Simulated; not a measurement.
# Timings for SnGeNH2F: HF and r²SCAN

SnGeNH2F (SMILES [F][Ge]1=[Sn-][NH2+]1) has 6 atoms, and is taken here as neutral and with spin multiplicity 1. A run at the r²SCAN-D4/def2-SVP level (96 basis functions) took 3.0 s, on 1 thread of an Intel Xeon Platinum 8259CL (Cascade Lake). Every run below took under ten seconds.

Neighbour distances include: Sn–Ge 2.71 Å, Sn–N 2.25 Å, Ge–F 1.87 Å, Ge–N 2.11 Å. Single points, computed with an electronic-structure code. Each run used 1 thread of an Intel Xeon Platinum 8259CL (Cascade Lake).
- r²SCAN-D4 (def2-SVP, 96 functions; no search from other starts; core potential): 3.0 s; energy −2446.75685 hartree, HOMO–LUMO gap 0.53 eV
- HF (STO-3G, 57 functions): 1.4 s; energy −8167.94150 hartree

No cost ratio is given, since the runs differ in settings.

The r²SCAN-D4/def2-SVP run was launched with `dft run input.yaml --threads 1 --pin off --max-ram 2610MiB --events-out events.jsonl --progress --plain --runs-dir runs`.

Times are wall-clock times, each measured once on a shared host, where other jobs can slow it. The program was a development build of December 2026, and later builds may differ in speed. Unless noted, its times include a search for a lower state from other starts. The results hold for the settings shown, and need not be converged.
